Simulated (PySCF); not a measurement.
# How long does PBE0 take for C7H9FGe?

C7H9FGe (SMILES FCc1cc[c]([GeH3])cc1) has 18 atoms, and is taken here as neutral and with spin multiplicity 1. An NMR calculation at the PBE0/pcSseg-1 level (222 basis functions) took 70 s in PySCF, on 1 thread of an Arm Neoverse N1. Every run below took under five minutes.

Neighbour distances include: Ge–C 1.95 Å, C–F 1.38 Å, C–C 1.39 to 1.50 Å, Ge–H 1.54 Å. NMR calculations, computed with PySCF 2.14.0 (with in-house routines). Settings: pcSseg-1 (222 functions); density fitting. Each one ran with 1 thread of an Arm Neoverse N1.
- KT3: 85 s; mean C shielding 60.9 ppm, mean H shielding 25.47 ppm, HOMO–LUMO gap 4.76 eV
- PBE0 (continuum solvent, chloroform): 70 s; mean C shielding 52.1 ppm, mean H shielding 25.07 ppm, HOMO–LUMO gap 6.59 eV

No ratio is drawn from the two times, since the runs differ in settings.

Each time is the wall time of a single run on a host shared with other jobs, which makes it rough. The results hold for the settings shown, and need not be converged.
